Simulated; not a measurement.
# Si2NH: results and run times by method

Si2NH (SMILES [NH][Si]#[Si+]) has 4 atoms, and is taken here with a charge of +1 and with spin multiplicity 2. A run at the CCSD(T)/def2-TZVP level (111 basis functions) took 29 s, on 1 thread of an Intel Xeon 6975P-C (Granite Rapids).

Neighbour distances: Si–Si 2.25 Å, Si–N 1.59 Å, N–H 1.00 Å. Single points, run with an electronic-structure code. Settings: unrestricted. Each run used 1 thread of an Arm Neoverse V1.

| Method | Basis | Energy (hartree) | Wall time | Notes |
| --- | --- | --- | --- | --- |
| r²SCAN-D4 | def2-SVP (55 functions) | −633.61541 | 4.8 s | no search from other starts |
| HF | STO-3G (24 functions) | −625.23900 | 1.4 s |  |

No cost ratio is given, since the runs differ in settings. ⟨S²⟩ of the unrestricted determinant reaches 1.53, against 0.75 for a pure spin state.

Another geometry was used too. Neighbour distances: Si–Si 2.52 Å, Si–N 1.54 Å, N–H 1.01 Å. Single point, computed with an electronic-structure code. Settings: def2-TZVP (111 functions); unrestricted. CCSD(T) (11 frozen orbitals) took 29 s on 1 thread of an Intel Xeon 6975P-C (Granite Rapids). Result: energy −632.97349 hartree, correlation energy −0.40561 hartree.

⟨S²⟩ of the unrestricted determinant reaches 1.32, against 0.75 for a pure spin state. The T1 diagnostic reaches 0.090, so coupled cluster is less dependable here than usual.

The CCSD(T)/def2-TZVP run was launched with `dft run input.yaml --threads 1 --pin off --max-ram 2610MiB --events-out events.jsonl --progress --plain --runs-dir runs`.

Each time is the wall time of a single run on a shared host, where other jobs can slow it. The times of the program are those of a development build of December 2026. Unless noted, its times include a search for a lower state from other starts. Results belong to these settings; their convergence is not shown here.
